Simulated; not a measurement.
# What r²SCAN and CCSD(T) cost for C4H7BN2

C4H7BN2 (SMILES Bn1ccnc1C) has 14 atoms, and is taken here as neutral and with spin multiplicity 1. A run at the CCSD(T)/def2-SVP level (133 basis functions) needed 15 s, on 2 threads of an Intel Xeon 6975P-C (Granite Rapids). Every run below took under a minute.

Neighbour distances include: C–N 1.30 to 1.40 Å, C–C 1.36 to 1.49 Å, B–N 1.42 Å, C–H 1.09 to 1.10 Å. Single points, computed with an electronic-structure code. Each run used 2 threads of an Intel Xeon 6975P-C (Granite Rapids).

| Method | Basis | Energy (hartree) | Correlation energy (hartree) | Wall time | Notes |
| --- | --- | --- | --- | --- | --- |
| MP2 | def2-TZVPP (315 functions) | −290.40029 | −1.14394 | 14 s | 7 frozen orbitals |
| CCSD(T) | def2-SVP (133 functions) | −289.96139 | −1.02587 | 15 s | 7 frozen orbitals |

No ratio is drawn from the two times, since the runs differ in settings.

Another geometry was used too. Neighbour distances include: C–N 1.29 to 1.39 Å, C–C 1.35 to 1.48 Å, B–N 1.41 Å, C–H 1.07 to 1.09 Å. Single point, run with an electronic-structure code. Settings: def2-SVP (133 functions); no search from other starts. r²SCAN-D4 took 2.0 s on 2 threads of an Intel Xeon 6975P-C (Granite Rapids). Result: energy −290.62073 hartree, HOMO–LUMO gap 3.64 eV.

The CCSD(T)/def2-SVP run was launched with `dft run input.yaml --threads 2 --pin off --max-ram 5220MiB --events-out events.jsonl --progress --plain --runs-dir runs`.

Times are wall-clock times, each measured once on a shared host, where other jobs can slow it. The times of the program are those of a development build of December 2026. Unless noted, its times include a search for a lower state from other starts. The results hold for the settings shown, and need not be converged.
